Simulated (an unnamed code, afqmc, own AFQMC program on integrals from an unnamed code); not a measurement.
The cost of calculations on CNa

CNa has 2 atoms, and is taken here as neutral and with spin multiplicity 4, which need not be its ground state. A run at the full CI/cc-pVTZ level (64 basis functions) took 12 min in the unnamed code, on 1 thread of an Arm Neoverse V2.

Neighbour distances: Na–C 2.23 Å. The geometry need not be a minimum. Single points, run with the unnamed code.

Method         Basis                       Energy (hartree)  Correlation energy (hartree)  Wall time  Hardware                                           Notes
LDA            cc-pVTZ (64 functions)      −198.98821        –                             0.73 s     1 thread, Arm Neoverse V2                          unrestricted
PBE            cc-pVTZ (64 functions)      −200.03867        –                             1.9 s      1 thread, Arm Neoverse V2                          unrestricted
r²SCAN         cc-pVTZ (64 functions)      −200.16220        –                             3.3 s      1 thread, Arm Neoverse V2                          unrestricted
HF             cc-pVTZ (64 functions)      −199.59629        –                             0.24 s     1 thread, Arm Neoverse V2                          unrestricted
B3LYP          cc-pVTZ (64 functions)      −200.22285        –                             1.8 s      1 thread, Arm Neoverse V2                          unrestricted
PBE0           cc-pVTZ (64 functions)      −200.05896        –                             1.4 s      1 thread, Arm Neoverse V2                          unrestricted
ωB97M-V        cc-pVTZ (64 functions)      −200.18106        –                             7.5 s      1 thread, Arm Neoverse V2                          unrestricted
B2PLYP         cc-pVTZ (64 functions)      −200.05646        –                             3.3 s      1 thread, Arm Neoverse V2                          6 frozen orbitals; unrestricted
MP2            aug-cc-pVDZ (50 functions)  −199.66355        −0.07776                      0.42 s     1 thread, Arm Neoverse V1                          6 frozen orbitals; restricted open-shell
RPA@PBE        cc-pVTZ (64 functions)      −199.78100        −0.19970                      2.1 s      1 thread, Arm Neoverse V2                          6 frozen orbitals; unrestricted
MRCISD+Q(5,5)  cc-pVTZ (64 functions)      −199.70961        –                             2.9 s      1 thread, Arm Neoverse V1                          frozen core; restricted open-shell
CCSD(T)        cc-pVTZ (64 functions)      −199.70908        −0.11277                      1.8 s      1 thread, Arm Neoverse V2                          6 frozen orbitals; unrestricted
CCSD(T)        def2-QZVPP (115 functions)  −199.71838        −0.11780                      2.1 s      4 threads, Arm Neoverse V2                         6 frozen orbitals; unrestricted
CCSDT(Q)       cc-pVTZ (64 functions)      −199.70988        −0.11357                      21 s       1 thread, Arm Neoverse V2                          6 frozen orbitals; unrestricted
CCSDTQ         cc-pVDZ (32 functions)      −199.67589        −0.09159                      9.0 s      1 × NVIDIA H100 + 1 thread, AMD EPYC 7R13 (Zen 3)  6 frozen orbitals; unrestricted
full CI        cc-pVTZ (64 functions)      −199.70978        –                             12 min     1 thread, Arm Neoverse V2                          6 frozen orbitals; restricted open-shell

No ratio to PBE/cc-pVTZ is drawn for the higher levels, because of different hardware or settings or searches for a lower state. CCSDT(Q)/cc-pVTZ lies 0.80 millihartree below CCSD(T)/cc-pVTZ.

The geometry is the same as above. Single point, computed with afqmc (an in-house AFQMC program). Settings: cc-pVDZ (32 functions); unrestricted; 5 correlated electrons; integrals made beforehand. AFQMC/HF (phaseless, with the HF trial state; statistical error 0.61 millihartree) result: energy −199.67364 hartree.

The full CI/cc-pVTZ run was launched with:
    dft run in.yaml --threads 1 --pin off --events-out ev --progress --plain --max-ram 2393MiB

Times are wall-clock times, each measured once on a shared host, where other jobs can slow it. Other jobs may have used the GPU too. The unnamed code was a development build of December 2026, and later builds may differ in speed. Unless noted, its times include a search for a lower state from other starts. The results hold for the settings shown, and need not be converged.
